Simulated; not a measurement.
# What PBE and r²SCAN cost for HfAu3

The system is a crystal of composition HfAu3. A relaxation of cell and atoms at the r²SCAN level (8 atoms, 8×6×8 k mesh) needed 5.6 min, on 4 threads of an Arm Neoverse V2. Every run below took under ten minutes.

Starting cell: 8 atoms, space group Pmmn, edges of 4.855, 6.125 and 4.948 Å, angles of 90°, 18.39 Å³ per atom. Relaxations of cell and atoms, run with an electronic-structure code. Settings: an 8×6×8 k mesh; no spin polarisation.

| Method | Basis | Relaxed volume (Å³/atom) | Gap (eV) | Wall time | Hardware |
| --- | --- | --- | --- | --- | --- |
| PBE | PAW, 420 eV | 18.39 | none | 7.5 min | 1 thread, Arm Neoverse V1 |
| r²SCAN | PAW, 500 eV | 17.97 | none | 5.6 min | 4 threads, Arm Neoverse V2 |

No ratio is drawn from the two times, since the runs differ in hardware and settings.

The r²SCAN run was launched with `dft run input.yaml --threads 4 --pin off --max-ram 8192MiB --backend cpu --events-out ev --progress --plain --runs-dir out`.

Each time is the wall time of a single run on a host shared with other jobs, which makes it rough. The times of the program are those of a development build of December 2026. The results hold for the settings shown, and need not be converged.
